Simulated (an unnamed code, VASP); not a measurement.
# What PBE and r²SCAN0 cost for PdTe

The system is a crystal of composition PdTe. A run at the r²SCAN0 level (2 atoms, 4×4×4 k mesh) needed 55 s in the unnamed code, on 2 threads of an Intel Xeon at 2.5 GHz (Skylake/Cascade Lake).

Cell: 2 atoms, space group F-43m, edges of 4.682 Å, angles of 60°, 36.28 Å³ per atom. Single points with forces and stress, run with the unnamed code. Settings: a 4×4×4 k mesh; no spin polarisation.

| Method | Basis | Gap (eV) | Pressure (GPa) | Wall time | Hardware |
| --- | --- | --- | --- | --- | --- |
| PBE | all-electron LAPW | none | −8.9 | 5.7 s | 1 thread, Arm Neoverse V1 |
| r²SCAN0 | PAW, 500 eV | none | −11.2 | 55 s | 2 threads, Intel Xeon at 2.5 GHz (Skylake/Cascade Lake) |

No cost ratio is given, since the runs differ in hardware and settings.

Another cell: 2 atoms, space group F-43m, edges of 4.279 Å, angles of 60°, 27.69 Å³ per atom. Single points, computed with VASP 6.6.1. Settings: an 11×11×11 k mesh; no spin polarisation.

| Method | Basis | Gap (eV) | Pressure (GPa) | Hardware | Notes |
| --- | --- | --- | --- | --- | --- |
| LDA | PAW (Pd, Te), 520 eV | none | −5.6 | 1 MPI rank, Intel Xeon 6975P-C (Granite Rapids) | also fields on a grid |
| r²SCAN | PAW (Pd, Te), 550 eV | none | −1.9 | 1 MPI rank, Intel Xeon Platinum 8481C (Sapphire Rapids) |  |

The r²SCAN0 run was launched with `dft run input.yaml --threads 2 --pin off --max-ram 5632MiB --backend cpu --events-out ev --progress --plain --runs-dir out`.

Each time is the wall time of a single run on a host shared with other jobs, which makes it rough. The unnamed code was a development build of December 2026, and later builds may differ in speed. The results hold for the settings shown, and need not be converged.
